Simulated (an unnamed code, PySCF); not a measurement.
# C5H9BFP: results and run times by method

C5H9BFP (SMILES C=CC=C(F)CBP) has 17 atoms, and is taken here as neutral and with spin multiplicity 1. A run at the CCSD(T)/def2-SVP level (161 basis functions) needed 65 s in the unnamed code, on 4 threads of an Arm Neoverse V1.

Neighbour distances include: B–P 1.88 Å, C–F 1.35 Å, C–C 1.34 to 1.49 Å, B–C 1.58 Å. Single points, computed with the unnamed code. Hardware for each run: 4 threads of an Arm Neoverse V1.

| Method | Basis | Energy (hartree) | Correlation energy (hartree) | Wall time | Notes |
| --- | --- | --- | --- | --- | --- |
| MP2 | def2-TZVPP (385 functions) | −660.83580 | −1.31080 | 16 s | 12 frozen orbitals |
| CCSD(T) | def2-SVP (161 functions) | −660.21692 | −1.17369 | 65 s | 12 frozen orbitals |

No cost ratio is given, since the runs differ in settings.

Another geometry was used too. Neighbour distances include: B–P 1.86 Å, C–F 1.36 Å, C–C 1.33 to 1.49 Å, B–C 1.59 Å. NMR calculation with field gradients and a triplet excitation, run with PySCF 2.14.0 (with in-house routines). Settings: pcSseg-1 (188 functions); density fitting; PBE0. Result: mean C shielding 68.8 ppm, mean H shielding 26.88 ppm, HOMO–LUMO gap 4.83 eV.

Neighbour distances include: B–P 1.86 Å, C–F 1.36 Å, C–C 1.33 to 1.49 Å, B–C 1.59 Å. Single point, computed with the unnamed code. Settings: def2-SVP (161 functions); no search from other starts. r²SCAN-D4 took 2.7 s on 4 threads of an Arm Neoverse V1. Result: energy −661.38917 hartree.

The CCSD(T)/def2-SVP run was launched with `dft run input.yaml --threads 4 --pin off --max-ram 7830MiB --events-out events.jsonl --progress --plain --runs-dir runs`.

Each time is the wall time of a single run on a shared host, where other jobs can slow it. The unnamed code was a development build of December 2026, and later builds may differ in speed. Unless noted, its times include a search for a lower state from other starts. The results hold for the settings shown, and need not be converged.
